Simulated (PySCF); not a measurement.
# The cost of calculations on Pm2O3

Pm2O3 has 5 atoms, and is taken here as neutral and with spin multiplicity 1. A run at the TPSSh level (108 basis functions) finished in 10 s in PySCF, on 2 threads of an Arm Neoverse V1, building on an earlier run. Every run below took under a minute.

Neighbour distances: Pm–Pm 2.91 Å, Pm–O 2.14 Å. Single points with forces, computed with PySCF 2.14.0. Settings: Pm lcecp-1-SVP with ECP50, O def2-SVP (108 functions); density fitting; 4 f electrons in the core, outside the multiplicity; started from an earlier run. Hardware for each run: 2 threads of an Arm Neoverse V1.

| Method | Energy (hartree) | HOMO–LUMO gap (eV) | Wall time |
| --- | --- | --- | --- |
| PBE | −293.77734 | 2.28 | 9.6 s |
| revPBE | −293.97650 | 2.24 | 9.6 s |
| r²SCAN | −293.88357 | 2.88 | 11 s |
| TPSSh | −293.95440 | 3.13 | 10 s |

No ratio to PBE is drawn for r²SCAN or TPSSh, because of a start from an earlier run.

The TPSSh run was launched with `OMP_NUM_THREADS=2 python run.py`.

Times are wall-clock times, each measured once on a shared host, where other jobs can slow it. Results belong to these settings; their convergence is not shown here.
